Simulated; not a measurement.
# The cost of calculations on C6H7ClO2

C6H7ClO2 (SMILES O=C1CCC(Cl)C=CO1) has 16 atoms, and is taken here as neutral and with spin multiplicity 1. A run at the CCSD(T)/def2-SVP level (165 basis functions) took 71 s, on 4 threads of an Arm Neoverse V1. Every run below took under five minutes.

Neighbour distances: C–Cl 1.86 Å, C–O 1.21 to 1.39 Å, C–C 1.35 to 1.54 Å, C–H 1.10 to 1.11 Å. Single points, computed with an electronic-structure code. Hardware for each run: 4 threads of an Arm Neoverse V1.
- MP2 (def2-TZVPP, 388 functions; 13 frozen orbitals): 15 s; energy −842.26983 hartree, correlation energy −1.62202 hartree
- CCSD(T) (def2-SVP, 165 functions; 13 frozen orbitals): 71 s; energy −841.46183 hartree, correlation energy −1.40748 hartree

No ratio is drawn from the two times, since the runs differ in settings.

Another geometry was used too. Neighbour distances: C–Cl 1.82 Å, C–O 1.20 to 1.36 Å, C–C 1.33 to 1.53 Å, C–H 1.08 to 1.09 Å. Single point, computed with an electronic-structure code. Settings: def2-SVP (165 functions); no search from other starts. r²SCAN-D4 took 2.6 s on 4 threads of an Arm Neoverse V1. Result: energy −842.82342 hartree.

The CCSD(T)/def2-SVP run was launched with `dft run input.yaml --threads 4 --pin off --max-ram 7830MiB --events-out events.jsonl --progress --plain --runs-dir runs`.

Each time is the wall time of a single run on a shared host, where other jobs can slow it. The program was a development build of December 2026, and later builds may differ in speed. Unless noted, its times include a search for a lower state from other starts. The results hold for the settings shown, and need not be converged.
